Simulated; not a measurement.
# How long does r²SCAN take for C2H5BrSn?

C2H5BrSn has 9 atoms, and is taken here as neutral and with spin multiplicity 1. A run at the r²SCAN-D4/def2-SVP level (111 basis functions) finished in 1.7 s, on 2 threads of an Intel Xeon Platinum 8375C (Ice Lake).

Neighbour distances include: Sn–Br 2.82 Å, Sn–C 2.30 Å, C–Br 2.00 Å, C–C 1.50 Å. Single points, run with an electronic-structure code. Each one ran with 2 threads of an Intel Xeon Platinum 8375C (Ice Lake).

| Method | Basis | Energy (hartree) | Wall time | Notes |
| --- | --- | --- | --- | --- |
| r²SCAN-D4 | def2-SVP (111 functions) | −2867.29820 | 1.7 s | no search from other starts; core potential |
| HF | STO-3G (60 functions) | −8585.64997 | 0.64 s |  |

No ratio is drawn from the two times, since the runs differ in settings.

The r²SCAN-D4/def2-SVP run was launched with `dft run input.yaml --threads 2 --pin off --max-ram 4350MiB --events-out events.jsonl --progress --plain --runs-dir runs`.

Each time is the wall time of a single run on a host shared with other jobs, which makes it rough. The program was a development build of December 2026, and later builds may differ in speed. Unless noted, its times include a search for a lower state from other starts. The results hold for the settings shown, and need not be converged.
